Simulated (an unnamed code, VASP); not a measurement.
# CdZn3S4: PBEsol and r²SCAN

The system is a crystal of composition CdZn3S4. A relaxation of cell and atoms at the r²SCAN+rVV10 level (8 atoms, 4×4×4 k mesh) finished in 15 min in VASP, with 1 MPI rank on an AMD EPYC (Zen 5).

Starting cell: 8 atoms, space group Pm-3m, edges of 5.133 Å, angles of 90°, 16.90 Å³ per atom. Relaxation of cell and atoms, computed with VASP 6.6.1. Settings: plane waves to 550 eV with PAW (Cd, S, Zn); a 4×4×4 k mesh; no spin polarisation. r²SCAN+rVV10 took 15 min with 1 MPI rank on an AMD EPYC (Zen 5). Result: relaxed volume 17.23 Å³/atom, no gap.

The time of r²SCAN+rVV10 includes a first relaxation with PBE, which took 1.7 min.

Starting cell: 8 atoms, space group Pm-3m, edges of 5.511 Å, angles of 90°, 20.92 Å³ per atom. Relaxation of cell and atoms, run with the unnamed code. Settings: plane waves to 420 eV with PAW; a 4×4×4 k mesh; no spin polarisation; PBEsol. Result: relaxed volume 16.90 Å³/atom, no gap.

Each step of the r²SCAN+rVV10 run was launched with `mpirun -np 1 vasp_std > vasp.out`.

Each time is the wall time of a single run on a shared host, where other jobs can slow it. Results belong to these settings; their convergence is not shown here.
